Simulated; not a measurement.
# The cost of calculations on MoSiH2

MoSiH2 has 4 atoms, and is taken here with a charge of +1 and with spin multiplicity 2. A run at the RPA@PBE/def2-TZVPP level (126 basis functions) took 20 s, on one NVIDIA H100 GPU and 2 threads of an AMD EPYC 7R13 (Zen 3). Every run below took under five minutes.

Neighbour distances: Mo–Si 2.34 Å, Si–H 1.50 Å. Single points, computed with an electronic-structure code. Settings: def2-TZVPP (126 functions); unrestricted; core potential.

| Method | Energy (hartree) | Correlation energy (hartree) | Wall time | Hardware | Notes |
| --- | --- | --- | --- | --- | --- |
| BLYP | −358.46953 | – | 21 s | 1 × NVIDIA H100 + 2 threads, AMD EPYC 7R13 (Zen 3) |  |
| PBE | −358.35973 | – | 18 s | 1 × NVIDIA H100 + 2 threads, AMD EPYC 7R13 (Zen 3) |  |
| r²SCAN | −358.49723 | – | 28 s | 1 × NVIDIA H100 + 2 threads, AMD EPYC 7R13 (Zen 3) | also forces |
| HF | −357.31820 | – | 92 s | 1 thread, AMD EPYC 7R13 (Zen 3) |  |
| B3LYP | −358.53856 | – | 18 s | 1 × NVIDIA H100 + 2 threads, AMD EPYC 7R13 (Zen 3) |  |
| PBE0 | −358.35700 | – | 18 s | 1 × NVIDIA H100 + 2 threads, AMD EPYC 7R13 (Zen 3) | also forces |
| ωB97M-V | −358.36560 | – | 31 s | 1 × NVIDIA H100 + 2 threads, AMD EPYC 7R13 (Zen 3) | also forces |
| B2PLYP | −358.19010 | – | 17 s | 1 × NVIDIA H100 + 2 threads, AMD EPYC 7R13 (Zen 3) | 9 frozen orbitals |
| RPA@PBE | −357.73542 | −0.47319 | 20 s | 1 × NVIDIA H100 + 2 threads, AMD EPYC 7R13 (Zen 3) | 9 frozen orbitals |

No ratio to PBE is drawn for the higher levels, because of different settings or searches for a lower state. ⟨S²⟩ of the unrestricted determinant reaches 2.70, against 0.75 for a pure spin state.

The RPA@PBE run was launched with `dft run in.yaml --threads 2 --pin off --events-out ev --progress --plain --max-ram 24576MiB --backend cuda --devices 0, --max-vram 18GiB`.

Times are wall-clock times, each measured once on a host shared with other jobs, which makes it rough. Other jobs may have used the GPU too. The program was a development build of December 2026, and later builds may differ in speed. Unless noted, its times include a search for a lower state from other starts. The results hold for the settings shown, and need not be converged.
